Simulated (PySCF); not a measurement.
# C8H17 at 2 levels of theory: results, times and hardware

C8H17 (SMILES C[C+](C)CCC(C)C) has 25 atoms, and is taken here with a charge of +1 and with spin multiplicity 1. An NMR calculation at the PBE0/pcSseg-1 level (221 basis functions) took 44 s in PySCF, on 1 thread of an Arm Neoverse V1. Every run below took under a minute.

Neighbour distances: C–C 1.45 to 1.54 Å, C–H 1.09 to 1.10 Å. NMR calculation, run with PySCF 2.14.0 (with in-house routines). Settings: pcSseg-1 (221 functions); density fitting; continuum solvent, dimethylsulfoxide. PBE0 took 44 s on 1 thread of an Arm Neoverse V1. Result: mean C shielding 109.9 ppm, mean H shielding 29.00 ppm, HOMO–LUMO gap 5.50 eV.

Another geometry was used too. Neighbour distances: C–C 1.44 to 1.57 Å, C–H 1.09 to 1.10 Å. NMR calculation, run with PySCF 2.14.0 (with in-house routines). Settings: pcSseg-1 (221 functions); density fitting; continuum solvent, chloroform. BP86 took 31 s on 1 thread of an Arm Neoverse V2. Result: mean C shielding 100.8 ppm, mean H shielding 28.93 ppm, HOMO–LUMO gap 3.27 eV.

Each time is the wall time of a single run on a shared host, where other jobs can slow it. The results hold for the settings shown, and need not be converged.
